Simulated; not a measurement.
# Timings for CHBrClF: r²SCAN, CCSD(T) and more

CHBrClF (SMILES [C-3][BrH+3](F)Cl) has 5 atoms, and is taken here as neutral and with spin multiplicity 1. A run at the CCSD(T)/def2-TZVP level (153 basis functions) needed 3.2 min, on 1 thread of an Arm Neoverse V1. Every run below took under five minutes.

Neighbour distances: Br–Cl 2.50 Å, Br–F 1.96 Å, C–Br 1.71 Å, Br–H 1.48 Å. Single points, run with an electronic-structure code. Each one ran with 1 thread of an Arm Neoverse V1.

| Method | Basis | Energy (hartree) | Correlation energy (hartree) | HOMO–LUMO gap (eV) | Dipole (D) | Wall time | Notes |
| --- | --- | --- | --- | --- | --- | --- | --- |
| PBE0 | def2-TZVPD (189 functions) | −3172.01154 | – | 2.86 | 3.85 | 12 s | also forces |
| CCSD(T) | def2-TZVP (153 functions) | −3170.42395 | −1.01824 | – | – | 3.2 min | 16 frozen orbitals |

No ratio is drawn from the two times, since the runs differ in settings.

Another geometry was used too. Neighbour distances: Br–Cl 2.37 Å, Br–F 2.03 Å, C–Br 1.68 Å, Br–H 1.44 Å. Single point, computed with an electronic-structure code. Settings: def2-SVP (83 functions); no search from other starts. r²SCAN-D4 took 2.4 s on 1 thread of an Arm Neoverse V1. Result: energy −3171.85258 hartree.

The CCSD(T)/def2-TZVP run was launched with `dft run input.yaml --threads 1 --pin off --max-ram 2610MiB --events-out events.jsonl --progress --plain --runs-dir runs`.

Each time is the wall time of a single run on a shared host, where other jobs can slow it. The times of the program are those of a development build of December 2026. Unless noted, its times include a search for a lower state from other starts. The results hold for the settings shown, and need not be converged.
